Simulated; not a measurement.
# Timings for Si2H3OF: PBE, CCSD(T) and more

Si2H3OF has 7 atoms, and is taken here as neutral and with spin multiplicity 1. A run at the CCSD(T)/def2-TZVPP level (188 basis functions) finished in 53 s, on 2 threads of an Arm Neoverse V1. Every run below took under a minute.

Neighbour distances: Si–F 1.59 Å, Si–O 1.63 to 1.66 Å, Si–H 1.48 to 1.54 Å. Single points, run with an electronic-structure code. Settings: def2-TZVPP (188 functions). Each one ran with 2 threads of an Arm Neoverse V1.
- PBE-D4: 2.2 s; energy −755.57351 hartree
- r²SCAN-D4: 4.6 s; energy −755.91665 hartree
- B3LYP-D4: 3.0 s; energy −756.10624 hartree
- PBE0-D4: 3.0 s; energy −755.62851 hartree, HOMO–LUMO gap 4.22 eV
- ωB97M-V: 9.5 s; energy −755.96849 hartree
- CCSD(T) (12 frozen orbitals): 53 s; energy −754.88624 hartree, correlation energy −0.75735 hartree

With matching settings and hardware, r²SCAN-D4 took about 2.1 times as long as PBE-D4, ωB97M-V about 4.4 times and CCSD(T) about 25 times.

The CCSD(T) run was launched with `dft run in.yaml --threads 2 --pin off --events-out ev --progress --plain --max-ram 4352MiB`.

Times are wall-clock times, each measured once on a host shared with other jobs, which makes it rough. The program was a development build of December 2026, and later builds may differ in speed. Unless noted, its times include a search for a lower state from other starts. The results hold for the settings shown, and need not be converged.
